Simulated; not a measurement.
# BNOCl2 at 3 levels of theory: results, times and hardware

BNOCl2 (SMILES O=NB(Cl)Cl) has 5 atoms, and is taken here as neutral and with spin multiplicity 3, which need not be its ground state. A run at the MP2/def2-TZVPP level (177 basis functions) finished in 24 s, on 1 thread of an Intel Xeon at 2.5 GHz (Skylake/Cascade Lake). Every run below took under a minute.

Neighbour distances: B–Cl 1.75 to 1.76 Å, N–O 1.21 Å, B–N 1.44 Å. Single points, computed with an electronic-structure code. Settings: unrestricted. Each one ran with 1 thread of an Intel Xeon at 2.5 GHz (Skylake/Cascade Lake).

| Method | Basis | Energy (hartree) | Correlation energy (hartree) | Dipole (D) | Wall time | Notes |
| --- | --- | --- | --- | --- | --- | --- |
| PBE0 | def2-TZVPD (206 functions) | −1074.85432 | – | 0.29 | 37 s | also forces |
| MP2 | def2-TZVPP (177 functions) | −1073.96705 | −0.86207 | – | 24 s | 13 frozen orbitals |
| CCSD(T) | def2-SVP (78 functions) | −1073.32071 | −0.71180 | – | 32 s | 13 frozen orbitals |

No ratio to PBE0/def2-TZVPD is drawn for MP2/def2-TZVPP or CCSD(T)/def2-SVP, since the runs differ in settings.

The MP2/def2-TZVPP run was launched with `dft run input.yaml --threads 1 --pin off --max-ram 2610MiB --events-out events.jsonl --progress --plain --runs-dir runs`.

Times are wall-clock times, each measured once on a host shared with other jobs, which makes it rough. The times of the program are those of a development build of December 2026. Unless noted, its times include a search for a lower state from other starts. Results belong to these settings; their convergence is not shown here.
